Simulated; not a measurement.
# C2H10FNSi2 at 2 levels of theory: results, times and hardware

C2H10FNSi2 (SMILES CCN[SiH2][SiH2]F) has 16 atoms, and is taken here as neutral and with spin multiplicity 1. A run at the r²SCAN-D4/def2-SVP level (142 basis functions) needed 1.6 s, on 4 threads of an Arm Neoverse V2. Every run below took under ten seconds.

Neighbour distances include: Si–Si 2.29 Å, Si–F 1.62 Å, Si–N 1.72 Å, C–N 1.44 Å. Single points, run with an electronic-structure code. Each run used 4 threads of an Arm Neoverse V2.

| Method | Basis | Energy (hartree) | Wall time | Notes |
| --- | --- | --- | --- | --- |
| r²SCAN-D4 | def2-SVP (142 functions) | −815.32287 | 1.6 s | no search from other starts |
| HF | STO-3G (48 functions) | −803.65943 | 0.14 s |  |

No ratio is drawn from the two times, since the runs differ in settings.

The r²SCAN-D4/def2-SVP run was launched with `dft run input.yaml --threads 4 --pin off --max-ram 7830MiB --events-out events.jsonl --progress --plain --runs-dir runs`.

Times are wall-clock times, each measured once on a host shared with other jobs, which makes it rough. The times of the program are those of a development build of December 2026. Unless noted, its times include a search for a lower state from other starts. Results belong to these settings; their convergence is not shown here.
